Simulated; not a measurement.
# CH4BBrSi: results and run times by method

CH4BBrSi (SMILES BrB1C[SiH2]1) has 8 atoms, and is taken here as neutral and with spin multiplicity 3, which need not be its ground state. A run at the RPA@HF/def2-mTZVP level (108 basis functions) finished in 2.7 s, on 2 threads of an Arm Neoverse V2. Every run below took under ten seconds.

Neighbour distances include: B–Br 1.89 Å, Si–C 1.97 Å, B–Si 1.92 Å, B–C 1.51 Å. Single points, run with an electronic-structure code. Settings: unrestricted. Hardware for each run: 2 threads of an Arm Neoverse V2.

| Method | Basis | Energy (hartree) | Correlation energy (hartree) | Wall time | Notes |
| --- | --- | --- | --- | --- | --- |
| B3LYP5 | def2-mTZVPP (121 functions) | −2928.70336 | – | 4.8 s |  |
| RPA@HF | def2-mTZVP (108 functions) | −2926.68177 | −0.57690 | 2.7 s | 16 frozen orbitals |

No cost ratio is given, since the runs differ in settings.

The RPA@HF/def2-mTZVP run was launched with `dft run in.yaml --threads 2 --pin off --events-out ev --progress --plain --max-ram 4352MiB`.

Each time is the wall time of a single run on a shared host, where other jobs can slow it. The times of the program are those of a development build of December 2026. Unless noted, its times include a search for a lower state from other starts. The results hold for the settings shown, and need not be converged.
